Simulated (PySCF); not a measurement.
# How long does PBE0 take for C7H13P?

C7H13P (SMILES CC#CP(C)C(C)C) has 21 atoms, and is taken here as neutral and with spin multiplicity 1. An NMR calculation at the PBE0/pcSseg-1 level (208 basis functions) needed 27 s in PySCF, on 1 thread of an AMD EPYC 7R13 (Zen 3).

Neighbour distances: C–P 1.77 to 1.88 Å, C–C 1.22 to 1.52 Å, C–H 1.10 Å. NMR calculations, run with PySCF 2.14.0 (with in-house routines). Settings: pcSseg-1 (208 functions); density fitting. Hardware for each run: 1 thread of an AMD EPYC 7R13 (Zen 3).
- PBE: 45 s; mean C shielding 137.9 ppm, mean H shielding 29.83 ppm, HOMO–LUMO gap 4.61 eV
- PBE0 (continuum solvent, water): 27 s; mean C shielding 143.0 ppm, mean H shielding 29.81 ppm, HOMO–LUMO gap 6.73 eV

No ratio is drawn from the two times, since the runs differ in settings.

Each time is the wall time of a single run on a shared host, where other jobs can slow it. Results belong to these settings; their convergence is not shown here.
